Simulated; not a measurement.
# The cost of calculations on C2H10AsB

C2H10AsB (SMILES [BH3-][AsH+](C)C) has 14 atoms, and is taken here as neutral and with spin multiplicity 1. A run at the CCSD(T)/def2-SVP level (124 basis functions) needed 23 s, on 2 threads of an Arm Neoverse V2. Every run below took under a minute.

Neighbour distances include: C–As 1.93 Å, B–As 2.02 Å, As–H 1.51 Å, C–H 1.10 Å. Single points, computed with an electronic-structure code. Each one ran with 2 threads of an Arm Neoverse V2.
- PBE0 (def2-TZVPD, 255 functions; also forces): 12 s; energy −2342.56542 hartree, HOMO–LUMO gap 7.92 eV, dipole 4.91 D
- MP2 (def2-TZVPP, 281 functions; 12 frozen orbitals): 8.7 s; energy −2341.23696 hartree, correlation energy −0.77938 hartree
- CCSD(T) (def2-SVP, 124 functions; 12 frozen orbitals): 23 s; energy −2340.78698 hartree, correlation energy −0.72714 hartree

No ratio to PBE0/def2-TZVPD is drawn for MP2/def2-TZVPP or CCSD(T)/def2-SVP, since the runs differ in settings.

Another geometry was used too. Neighbour distances include: C–As 1.95 Å, B–As 2.06 Å, As–H 1.50 Å, C–H 1.09 Å. Single point, computed with an electronic-structure code. Settings: def2-SVP (124 functions); no search from other starts. r²SCAN-D4 took 2.5 s on 2 threads of an Arm Neoverse V2. Result: energy −2342.50355 hartree, HOMO–LUMO gap 7.39 eV.

The CCSD(T)/def2-SVP run was launched with `dft run input.yaml --threads 2 --pin off --max-ram 5220MiB --events-out events.jsonl --progress --plain --runs-dir runs`.

Each time is the wall time of a single run on a host shared with other jobs, which makes it rough. The program was a development build of December 2026, and later builds may differ in speed. Unless noted, its times include a search for a lower state from other starts. The results hold for the settings shown, and need not be converged.
